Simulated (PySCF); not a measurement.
# Timings for C3H7PSSi: PBE, B3LYP and more

C3H7PSSi (SMILES C#C[SiH](P)SC) has 13 atoms, and is taken here as neutral and with spin multiplicity 1. An NMR calculation at the B3LYP/pcSseg-1 level (158 basis functions) took 15 s in PySCF, on 1 thread of an Arm Neoverse V2. Every run below took under a minute.

Neighbour distances include: Si–S 2.14 Å, Si–P 2.26 Å, C–S 1.82 Å, Si–C 1.84 Å. NMR calculations, run with PySCF 2.14.0 (with in-house routines). Settings: pcSseg-1 (158 functions); density fitting. Hardware for each run: 1 thread of an Arm Neoverse V2.
- KT2: 19 s; mean C shielding 118.9 ppm, mean H shielding 28.49 ppm, HOMO–LUMO gap 4.31 eV
- PBE: 19 s; mean C shielding 111.1 ppm, mean H shielding 28.57 ppm, HOMO–LUMO gap 4.28 eV
- B3LYP: 15 s; mean C shielding 110.2 ppm, mean H shielding 28.85 ppm, HOMO–LUMO gap 5.96 eV
- PBE0: 15 s; mean C shielding 114.4 ppm, mean H shielding 28.68 ppm, HOMO–LUMO gap 6.35 eV
- WP04: 15 s; mean C shielding 106.5 ppm, mean H shielding 29.22 ppm, HOMO–LUMO gap 5.58 eV

With matching settings and hardware, PBE0 took about 0.77 times as long as PBE. A ratio under one can come from fewer iterations or a quieter host.

Each time is the wall time of a single run on a host shared with other jobs, which makes it rough. The results hold for the settings shown, and need not be converged.
